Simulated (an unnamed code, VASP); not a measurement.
# CoPS3: results and run times by method

The system is a crystal of composition CoPS3.

Starting cell: 10 atoms, space group C2/m, edges of 5.770, 5.770 and 6.860 Å, angles of 98.1°, 98.1° and 120°, 18.98 Å³ per atom. Relaxations of cell and atoms, run with the unnamed code. Further output: populations. Settings: plane waves to 420 eV with PAW; an 8×8×6 k mesh; spin-polarised.

| Method | Relaxed volume (Å³/atom) | Gap (eV) | Net moment (μB) | Wall time | Hardware | Notes |
| --- | --- | --- | --- | --- | --- | --- |
| PBE-D3(BJ) | 16.79 | none | 2.00 | 3.8 min | 8 threads, Intel Xeon Platinum 8259CL (Cascade Lake) |  |
| PBEsol | 17.50 | none | 0.00 | 22 min | 2 threads, Arm Neoverse V2 | also fields on a grid |

No ratio is drawn from the two times, since the runs differ in hardware and settings.

Another cell: 10 atoms, space group C2/m, edges of 5.865, 5.869 and 6.646 Å, angles of 81.5°, 72.8° and 60°, 18.93 Å³ per atom. Single point with forces and stress, run with VASP 6.6.1. Settings: plane waves to 660 eV with PAW (Co, P, S); a 6×6×4 k mesh; no spin polarisation. r²SCAN result: no gap, pressure −3.6 GPa, largest force 1.435 eV/Å.

The forces show that the atoms are well away from equilibrium. r²SCAN includes a first step with PBE.

Each step of the r²SCAN run was launched with `mpirun -np 1 vasp_std > vasp.out`.

Each time is the wall time of a single run on a host shared with other jobs, which makes it rough. The times of the unnamed code are those of a development build of December 2026. With spin, its times can include a search for a lower state. Some runs may not have reached the lowest state. Results belong to these settings; their convergence is not shown here.
